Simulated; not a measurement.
# What PBE and HSE06 cost for B18N17Se

The system is a supercell of composition B18N17Se with a charge of −1 per cell. A run at the HSE06 level (36 atoms, 1×1×1 shifted k mesh) finished in 19 s, on one NVIDIA H100 GPU and 2 threads of an AMD EPYC 7R13 (Zen 3), building on an earlier run. Every run below took under a minute.

Cell: 36 atoms, edges of 7.465, 7.465 and 6.495 Å, angles of 90°, 90° and 120°, 8.71 Å³ per atom. Single points with forces, computed with an electronic-structure code. Settings: a 1×1×1 shifted k mesh; no spin polarisation. Each one ran with one NVIDIA H100 GPU and 2 threads of an AMD EPYC 7R13 (Zen 3).

| Method | Basis | Gap (eV) | Largest force (eV/Å) | Wall time | Notes |
| --- | --- | --- | --- | --- | --- |
| LDA | PAW (an earlier set), 420 eV | 1.74 | 0.289 | 10 s |  |
| PBE | PAW (an earlier set), 550 eV | 1.88 | 0.026 | 20 s |  |
| r²SCAN | PAW (an earlier set), 500 eV | 2.26 | 0.347 | 8.4 s |  |
| HSE06 | PAW (an earlier set), 420 eV | 3.01 | 0.426 | 19 s | started from an earlier run; also populations and analysis of states |

No ratio to PBE is drawn for r²SCAN or HSE06, since the runs differ in settings. From LDA to HSE06 the gap goes from 1.74 to 3.01 eV.

Times are wall-clock times, each measured once on a shared host, where other jobs can slow it. Other jobs may have used the GPU too. The program was a development build of December 2026, and later builds may differ in speed. Gaps lie between the cell's highest filled and lowest empty level on the k mesh. The 1×1×1 mesh is coarse, and a denser one would cost more. Results belong to these settings; their convergence is not shown here.
